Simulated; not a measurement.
# The cost of calculations on GeSi2H5F

GeSi2H5F (SMILES F[SiH2][SiH2][GeH]) has 9 atoms, and is taken here as neutral and with spin multiplicity 1. A run at the CCSD(T)/def2-SVP level (107 basis functions) finished in 9.9 s, on 2 threads of an Intel Xeon Platinum 8259CL (Cascade Lake). Every run below took under a minute.

Neighbour distances include: Ge–Si 2.48 Å, Si–Si 2.33 Å, Si–F 1.70 Å, Ge–H 1.60 Å. Single points, run with an electronic-structure code. Each one ran with 2 threads of an Intel Xeon Platinum 8259CL (Cascade Lake).

| Method | Basis | Energy (hartree) | Correlation energy (hartree) | Wall time | Notes |
| --- | --- | --- | --- | --- | --- |
| MP2 | def2-TZVPP (233 functions) | −2756.39655 | −0.73354 | 8.4 s | 20 frozen orbitals |
| CCSD(T) | def2-SVP (107 functions) | −2755.72332 | −0.65866 | 9.9 s | 20 frozen orbitals |

No ratio is drawn from the two times, since the runs differ in settings.

Another geometry was used too. Neighbour distances include: Ge–Si 2.42 Å, Si–Si 2.32 Å, Si–F 1.67 Å, Ge–H 1.63 Å. Single point, run with an electronic-structure code. Settings: def2-SVP (107 functions); no search from other starts. r²SCAN-D4 took 2.2 s on 2 threads of an Intel Xeon Platinum 8259CL (Cascade Lake). Result: energy −2758.21574 hartree, HOMO–LUMO gap 2.46 eV.

The CCSD(T)/def2-SVP run was launched with `dft run input.yaml --threads 2 --pin off --max-ram 4350MiB --events-out events.jsonl --progress --plain --runs-dir runs`.

Each time is the wall time of a single run on a shared host, where other jobs can slow it. The times of the program are those of a development build of December 2026. Unless noted, its times include a search for a lower state from other starts. The results hold for the settings shown, and need not be converged.
